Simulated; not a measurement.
# BaSrSi4 at 2 levels of theory: results, times and hardware

The system is a crystal of composition BaSrSi4. A run at the r²SCAN level (12 atoms, 6×6×6 k mesh) took 46 s, on 2 threads of an Intel Xeon 6975P-C (Granite Rapids). Every run below took under a minute.

Cell: 12 atoms, space group C222_1, edges of 6.663, 6.663 and 6.671 Å, angles of 90°, 90° and 90.6°, 24.67 Å³ per atom. Single point with forces, stress, populations and fields on a grid, computed with an electronic-structure code. Settings: plane waves to 500 eV with PAW; a 6×6×6 k mesh; no spin polarisation. r²SCAN took 46 s on 2 threads of an Intel Xeon 6975P-C (Granite Rapids). Result: gap 0.02 eV, pressure −0.6 GPa, largest force 0.078 eV/Å.

Another cell: 12 atoms, space group C222_1, edges of 6.530, 6.530 and 6.462 Å, angles of 90°, 90° and 92.6°, 22.94 Å³ per atom. Single point with forces, stress and populations, run with an electronic-structure code. Settings: plane waves to 420 eV with PAW; a 6×6×6 k mesh; no spin polarisation. PBE took 18 s on 2 threads of an Intel Xeon 6975P-C (Granite Rapids). Result: no gap, pressure 7.0 GPa, largest force 3.401 eV/Å.

The forces show that the atoms are well away from equilibrium.

The r²SCAN run was launched with `dft run input.yaml --threads 2 --pin off --max-ram 3584MiB --backend cpu --events-out ev --progress --plain --runs-dir out`.

Each time is the wall time of a single run on a host shared with other jobs, which makes it rough. The program was a development build of December 2026, and later builds may differ in speed. Gaps are read on the k mesh, which can miss the band edges. Results belong to these settings; their convergence is not shown here.
